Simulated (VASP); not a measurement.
# MgCd2Te3: results and run times by method

The system is a crystal of composition MgCd2Te3. A run at the r²SCAN level (6 atoms, 8×8×8 k mesh) finished in 35 min in VASP, with 4 MPI ranks on an Intel Xeon Platinum 8488C (Sapphire Rapids).

Cell: 6 atoms, space group I-4m2, edges of 10.390 Å, angles of 154.1°, 154.1° and 37°, 35.65 Å³ per atom. Single points with forces and stress, computed with VASP 6.6.1. Settings: plane waves to 520 eV with PAW (Cd, Mg, Te); an 8×8×8 k mesh; no spin polarisation.

| Method | Gap (eV) | Pressure (GPa) | Largest force (eV/Å) | Wall time | Hardware | Notes |
| --- | --- | --- | --- | --- | --- | --- |
| PBE | 1.09 | 0.0 | 0.001 | 26 min | 2 MPI ranks, Intel Xeon Platinum 8559C (Emerald Rapids) | also bands on a path |
| r²SCAN | 1.60 | −0.9 | 0.023 | 35 min | 4 MPI ranks, Intel Xeon Platinum 8488C (Sapphire Rapids) |  |

No cost ratio is given, since the runs differ in hardware and settings. From PBE to r²SCAN the gap goes from 1.09 to 1.60 eV.

The r²SCAN run was launched with `mpirun -np 4 vasp_std > vasp.out`.

Times are wall-clock times, each measured once on a shared host, where other jobs can slow it. Gaps are read on the k mesh, which can miss the band edges. Results belong to these settings; their convergence is not shown here.
